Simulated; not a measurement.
# How long does CCSD(T) take for CH5BOSi?

CH5BOSi has 9 atoms, and is taken here as neutral and with spin multiplicity 1. A run at the CCSD(T)/def2-TZVPP level (205 basis functions) needed 67 s, on 2 threads of an Arm Neoverse V1. Every run below took under five minutes.

Neighbour distances include: Si–C 1.86 Å, B–Si 1.87 Å, B–O 1.54 Å, B–C 1.40 Å. Single points, computed with an electronic-structure code. Settings: def2-TZVPP (205 functions). Hardware for each run: 2 threads of an Arm Neoverse V1.

| Method | Energy (hartree) | Correlation energy (hartree) | HOMO–LUMO gap (eV) | Wall time | Notes |
| --- | --- | --- | --- | --- | --- |
| PBE-D4 | −430.32545 | – | – | 2.7 s |  |
| r²SCAN-D4 | −430.54062 | – | – | 4.7 s |  |
| B3LYP-D4 | −430.68156 | – | – | 3.0 s |  |
| PBE0-D4 | −430.36238 | – | 4.89 | 3.5 s |  |
| ωB97M-V | −430.56343 | – | – | 10 s |  |
| CCSD(T) | −429.91068 | −0.70048 | – | 67 s | 8 frozen orbitals |

On like hardware and at like settings, r²SCAN-D4 took about 1.7 times as long as PBE-D4, ωB97M-V about 3.8 times and CCSD(T) about 25 times.

The CCSD(T) run was launched with `dft run in.yaml --threads 2 --pin off --events-out ev --progress --plain --max-ram 4352MiB`.

Times are wall-clock times, each measured once on a host shared with other jobs, which makes it rough. The program was a development build of December 2026, and later builds may differ in speed. Unless noted, its times include a search for a lower state from other starts. The results hold for the settings shown, and need not be converged.
